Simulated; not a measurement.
# Timings for Sc3AlAs4: PBE and r²SCAN

The system is a crystal of composition Sc3AlAs4. A run at the r²SCAN level (8 atoms, 6×6×6 k mesh) took 16 s, on 2 threads of an Arm Neoverse V2.

Cell: 8 atoms, space group Pm-3m, edges of 5.442 Å, angles of 90°, 20.14 Å³ per atom. Single points with forces, stress and bands on a path, computed with an electronic-structure code. Settings: a 6×6×6 k mesh; no spin polarisation. Hardware for each run: 2 threads of an Arm Neoverse V2.

| Method | Basis | Gap (eV) | Pressure (GPa) | Wall time |
| --- | --- | --- | --- | --- |
| PBE | PAW, 420 eV | none | 0.9 | 8.1 s |
| r²SCAN | PAW, 500 eV | none | 0.2 | 16 s |

No cost ratio is given, since the runs differ in settings.

The r²SCAN run was launched with `dft run input.yaml --threads 2 --pin off --max-ram 3686MiB --backend cpu --events-out ev --progress --plain --runs-dir out`.

Each time is the wall time of a single run on a shared host, where other jobs can slow it. The program was a development build of December 2026, and later builds may differ in speed. Results belong to these settings; their convergence is not shown here.
